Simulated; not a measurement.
The cost of calculations on C2HAlNaO

C2HAlNaO has 6 atoms, and is taken here as neutral and with spin multiplicity 2. A run at the MP2/def2-TZVPP level (181 basis functions) took 16 s, on 1 thread of an Arm Neoverse V2. Every run below took under a minute.

Neighbour distances include: Na–Al 3.25 Å, Al–O 1.67 Å, Al–C 1.94 Å, Na–O 2.02 Å. Single points, computed with an electronic-structure code. Settings: unrestricted. Each one ran with 1 thread of an Arm Neoverse V2.

Method   Basis                       Energy (hartree)  Correlation energy (hartree)  Dipole (D)  Wall time  Notes
PBE0     def2-TZVPD (201 functions)  −556.41705        –                             8.00        18 s       also forces
MP2      def2-TZVPP (181 functions)  −555.78611        −0.77179                      –           16 s       9 frozen orbitals
CCSD(T)  def2-SVP (80 functions)     −555.21040        −0.52670                      –           18 s       9 frozen orbitals

No ratio to PBE0/def2-TZVPD is drawn for MP2/def2-TZVPP or CCSD(T)/def2-SVP, since the runs differ in settings.

Another geometry was used too. Neighbour distances include: Na–Al 2.87 Å, Al–O 1.61 Å, Al–C 1.99 Å, Na–O 1.89 Å. Single point, run with an electronic-structure code. Settings: def2-SVP (80 functions); unrestricted; no search from other starts. r²SCAN-D4 took 4.8 s on 1 thread of an Arm Neoverse V2. Result: energy −556.32479 hartree.

The MP2/def2-TZVPP run was launched with:
    dft run input.yaml --threads 1 --pin off --max-ram 2610MiB --events-out events.jsonl --progress --plain --runs-dir runs

Times are wall-clock times, each measured once on a host shared with other jobs, which makes it rough. The program was a development build of December 2026, and later builds may differ in speed. Unless noted, its times include a search for a lower state from other starts. The results hold for the settings shown, and need not be converged.
